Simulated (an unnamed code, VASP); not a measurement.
Cd16AsSe15: results and run times by method

The system is a supercell of composition Cd16AsSe15 with a charge of −1 per cell. A run at the r²SCAN level (32 atoms, 3×3×2 k mesh) needed 3.4 min in VASP, on one NVIDIA H100 GPU and 4 MPI ranks on an AMD EPYC 7R13 (Zen 3).

Cell: 32 atoms, edges of 8.600, 8.600 and 14.040 Å, angles of 90°, 90° and 120°, 28.10 Å³ per atom. Single point with forces, stress and field gradients, run with VASP 6.6.1. Settings: plane waves to 440 eV with PAW (As, Cd, Se); a 3×3×2 k mesh; no spin polarisation. r²SCAN took 3.4 min on one NVIDIA H100 GPU and 4 MPI ranks on an AMD EPYC 7R13 (Zen 3). Result: largest force 0.060 eV/Å.

The time of r²SCAN includes a first step with PBE, which took 92 s.

Starting cell: 32 atoms, edges of 8.600, 8.600 and 14.040 Å, angles of 90°, 90° and 120°, 28.10 Å³ per atom. Its atoms' positions may differ from those above. Relaxation of the atoms, computed with the unnamed code. Further output: populations and field gradients. Settings: plane waves to 420 eV with PAW; a 3×3×2 k mesh; no spin polarisation; PBE. Result: gap 0.15 eV.

Each step of the r²SCAN run was launched with:
    mpirun -np 4 vasp_std > vasp.out

Each time is the wall time of a single run on a host shared with other jobs, which makes it rough. Other jobs may have used the GPU too. The unnamed code was a development build of December 2026. Gaps lie between the cell's highest filled and lowest empty level on the k mesh. Results belong to these settings; their convergence is not shown here.
